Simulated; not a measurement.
# How long does HSE06 take for Zn2Ga2P2S2?

The system is an interface cell of composition Zn2Ga2P2S2. A run at the HSE06 level (8 atoms, 4×3×2 k mesh) finished in 11 s, on one NVIDIA H100 GPU and 2 threads of an AMD EPYC 7R13 (Zen 3). Every run below took under a minute.

Cell: 8 atoms, edges of 3.846, 5.438 and 7.611 Å, angles of 90°. Single point with forces, populations and analysis of states, run with an electronic-structure code. Settings: plane waves to 420 eV with PAW; a 4×3×2 k mesh; no spin polarisation. HSE06 took 11 s on one NVIDIA H100 GPU and 2 threads of an AMD EPYC 7R13 (Zen 3). Result: gap 2.91 eV, largest force 0.191 eV/Å.

Another structure of this composition, at the start: 8 atoms, edges of 3.846, 5.438 and 7.589 Å, angles of 90°. Relaxation of the atoms and part of the cell, run with an electronic-structure code. Further output: populations. Settings: plane waves to 420 eV with PAW; a 6×4×3 k mesh; no spin polarisation. PBEsol took 7.0 s on one NVIDIA H100 GPU and 2 threads of an AMD EPYC 7R13 (Zen 3). Result: gap 1.77 eV.

The HSE06 run was launched with `dft run in.yaml --threads 2 --pin off --max-ram 20900MiB --runs-dir r --events-out ev --progress --plain --backend cuda --devices 0, --max-vram 18GiB`.

Each time is the wall time of a single run on a host shared with other jobs, which makes it rough. Other jobs may have used the GPU too. The times of the program are those of a development build of December 2026. Gaps lie between the cell's highest filled and lowest empty level on the k mesh. Results belong to these settings; their convergence is not shown here.
